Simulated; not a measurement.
# Timings for C2H3F2O: HF and r²SCAN

C2H3F2O (SMILES [OH2+]C=C(F)F) has 8 atoms, and is taken here with a charge of +1 and with spin multiplicity 1. A run at the r²SCAN-D4/def2-SVP level (85 basis functions) finished in 4.5 s, on 1 thread of an AMD EPYC (Zen 3). Every run below took under ten seconds.

Neighbour distances include: C–F 1.29 to 1.31 Å, C–O 1.43 Å, C–C 1.33 Å, O–H 0.99 Å. Single points, run with an electronic-structure code. Each one ran with 1 thread of an AMD EPYC (Zen 3).

| Method | Basis | Energy (hartree) | Wall time | Notes |
| --- | --- | --- | --- | --- |
| r²SCAN-D4 | def2-SVP (85 functions) | −352.11697 | 4.5 s | no search from other starts |
| HF | STO-3G (28 functions) | −346.19043 | 0.80 s |  |

No cost ratio is given, since the runs differ in settings.

The r²SCAN-D4/def2-SVP run was launched with `dft run input.yaml --threads 1 --pin off --max-ram 2610MiB --events-out events.jsonl --progress --plain --runs-dir runs`.

Each time is the wall time of a single run on a host shared with other jobs, which makes it rough. The times of the program are those of a development build of December 2026. Unless noted, its times include a search for a lower state from other starts. Results belong to these settings; their convergence is not shown here.
